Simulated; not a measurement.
# What HF and r²SCAN cost for CH7AlBN

CH7AlBN has 11 atoms, and is taken here with a charge of +1 and with spin multiplicity 2. A run at the r²SCAN-D4/def2-SVP level (95 basis functions) needed 4.5 s, on 2 threads of an Arm Neoverse V1.

Neighbour distances include: Al–N 1.85 Å, B–N 1.37 Å, B–C 1.58 Å, Al–H 1.55 Å. Single points, computed with an electronic-structure code. Settings: unrestricted. Each one ran with 2 threads of an Arm Neoverse V1.

| Method | Basis | Energy (hartree) | Wall time | Notes |
| --- | --- | --- | --- | --- |
| r²SCAN-D4 | def2-SVP (95 functions) | −363.77434 | 4.5 s | no search from other starts |
| HF | STO-3G (31 functions) | −358.44706 | 0.38 s |  |

No ratio is drawn from the two times, since the runs differ in settings.

The r²SCAN-D4/def2-SVP run was launched with `dft run input.yaml --threads 2 --pin off --max-ram 4350MiB --events-out events.jsonl --progress --plain --runs-dir runs`.

Times are wall-clock times, each measured once on a host shared with other jobs, which makes it rough. The times of the program are those of a development build of December 2026. Unless noted, its times include a search for a lower state from other starts. The results hold for the settings shown, and need not be converged.
